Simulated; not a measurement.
# What PBE and PBE-QIDH cost for C4H12Cu4

C4H12Cu4 has 20 atoms, and is taken here with a charge of −1 and with spin multiplicity 2. A run at the PBE-QIDH/def2-TZVP level (376 basis functions) finished in 3.5 min, on 4 threads of an Arm Neoverse V2, building on an earlier run. Every run below took under five minutes.

Neighbour distances: Cu–Cu 2.33 to 3.29 Å, Cu–C 2.01 to 2.04 Å, Cu–H 2.02 Å, C–H 1.11 to 1.12 Å. Single points, run with an electronic-structure code. Settings: def2-TZVP (376 functions); unrestricted; no search from other starts. Hardware for each run: 4 threads of an Arm Neoverse V2.
- PBE-D4 (started from an earlier run): 34 s; energy −6720.72414 hartree
- PBE0-D4: 2.1 min; energy −6720.70395 hartree
- PBE-QIDH (40 frozen orbitals; started from an earlier run): 3.5 min; energy −6719.51914 hartree

No ratio to PBE-D4 is drawn for PBE0-D4 or PBE-QIDH, because of different settings or a start from an earlier run. The highest filled level lies above zero in at least one run, where the extra charge is then held only by the finite basis.

The PBE-QIDH run was launched with `dft run in.yaml --threads 4 --pin off --events-out ev --progress --plain --max-ram 6963MiB`.

Each time is the wall time of a single run on a host shared with other jobs, which makes it rough. The times of the program are those of a development build of December 2026. Results belong to these settings; their convergence is not shown here.
